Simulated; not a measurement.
# Timings for C2H5FO2: r²SCAN and PBE0

C2H5FO2 (SMILES CC(O)(O)F) has 10 atoms, and is taken here as neutral and with spin multiplicity 3, which need not be its ground state. A run at the PBE0/def2-TZVPD level (239 basis functions) took 15 s, on 2 threads of an Intel Xeon at 2.7 GHz. Every run below took under a minute.

Neighbour distances include: C–F 1.40 Å, C–O 1.36 to 1.38 Å, C–C 1.50 Å, O–H 0.97 Å. Single point, run with an electronic-structure code. Settings: def2-TZVPD (239 functions); unrestricted. PBE0 took 15 s on 2 threads of an Intel Xeon at 2.7 GHz. Result: energy −329.04695 hartree.

Another geometry was used too. Neighbour distances include: C–F 1.41 Å, C–O 1.37 Å, C–C 1.52 Å, O–H 0.97 Å. Single point, run with an electronic-structure code. Settings: def2-SVP (95 functions); unrestricted; no search from other starts. r²SCAN-D4 took 2.3 s on 2 threads of an Intel Xeon at 2.7 GHz. Result: energy −328.83512 hartree.

The PBE0/def2-TZVPD run was launched with `dft run input.yaml --threads 2 --pin off --max-ram 4350MiB --events-out events.jsonl --progress --plain --runs-dir runs`.

Each time is the wall time of a single run on a shared host, where other jobs can slow it. The times of the program are those of a development build of December 2026. Unless noted, its times include a search for a lower state from other starts. The results hold for the settings shown, and need not be converged.
